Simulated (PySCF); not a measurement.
Timings for C4H13PSi2: KT3 and PBE0

C4H13PSi2 (SMILES C=C(C)[SiH2]P[SiH2]C) has 20 atoms, and is taken here as neutral and with spin multiplicity 1. An NMR calculation at the PBE0/pcSseg-1 level (205 basis functions) finished in 97 s in PySCF, on 1 thread of an Intel Xeon at 2.5 GHz.

Neighbour distances include: Si–P 2.26 Å, Si–C 1.88 Å, C–C 1.34 to 1.50 Å, P–H 1.43 Å. NMR calculations, computed with PySCF 2.14.0 (with in-house routines). Settings: pcSseg-1 (205 functions); density fitting. Each one ran with 1 thread of an Intel Xeon at 2.5 GHz.

Method  Mean C shielding (ppm)  Mean H shielding (ppm)  HOMO–LUMO gap (eV)  Wall time  Notes
KT3     110.8                   28.46                   5.06                2.2 min
PBE0    106.8                   28.26                   7.06                97 s       continuum solvent, tetrahydrofuran

No ratio is drawn from the two times, since the runs differ in settings.

Times are wall-clock times, each measured once on a host shared with other jobs, which makes it rough. Results belong to these settings; their convergence is not shown here.
